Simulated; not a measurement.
# The cost of calculations on K2SnO3

The system is a crystal of composition K2SnO3. A run at the r²SCAN level (12 atoms, 6×6×6 k mesh) finished in 79 s, on 1 thread of an Intel Xeon 6975P-C (Granite Rapids). Every run below took under five minutes.

Cell: 12 atoms, space group Cmc2_1, edges of 7.236, 7.236 and 5.637 Å, angles of 90°, 90° and 59.5°, 21.19 Å³ per atom. Single points with forces and stress, computed with an electronic-structure code. Settings: a 6×6×6 k mesh; no spin polarisation. Hardware for each run: 1 thread of an Intel Xeon 6975P-C (Granite Rapids).
- PBE (plane waves to 420 eV with PAW; also bands on a path, DOS, populations and fields on a grid): 4.5 min; gap 2.22 eV, pressure 0.0 GPa, largest force 0.010 eV/Å
- r²SCAN (plane waves to 500 eV with PAW): 79 s; gap 2.65 eV, pressure −2.5 GPa, largest force 0.434 eV/Å

No cost ratio is given, since the runs differ in settings.

The r²SCAN run was launched with `dft run input.yaml --threads 1 --pin off --max-ram 2560MiB --backend cpu --events-out ev --progress --plain --runs-dir out`.

Times are wall-clock times, each measured once on a host shared with other jobs, which makes it rough. The program was a development build of December 2026, and later builds may differ in speed. Gaps are read on the k mesh, which can miss the band edges. The results hold for the settings shown, and need not be converged.
